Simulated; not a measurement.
# How long does r²SCAN take for Pd2TeSe5?

The system is a crystal of composition Pd2TeSe5. A run at the r²SCAN level (16 atoms, 8×8×2 k mesh) took 5.2 min, on 1 thread of an Arm Neoverse V2.

Cell: 16 atoms, space group Cmcm, edges of 6.272, 6.272 and 15.997 Å, angles of 90°, 90° and 144.8°, 22.67 Å³ per atom. Single points with forces and stress, run with an electronic-structure code. Settings: an 8×8×2 k mesh; no spin polarisation. Each run used 1 thread of an Arm Neoverse V2.
- PBE (plane waves to 420 eV with PAW; also bands on a path, DOS, populations and fields on a grid): 12 min; no gap, pressure 0.0 GPa, largest force 0.011 eV/Å
- r²SCAN (plane waves to 500 eV with PAW): 5.2 min; no gap, pressure −1.4 GPa, largest force 0.179 eV/Å

No cost ratio is given, since the runs differ in settings.

The r²SCAN run was launched with `dft run input.yaml --threads 1 --pin off --max-ram 2560MiB --backend cpu --events-out ev --progress --plain --runs-dir out`.

Each time is the wall time of a single run on a host shared with other jobs, which makes it rough. The times of the program are those of a development build of December 2026. Results belong to these settings; their convergence is not shown here.
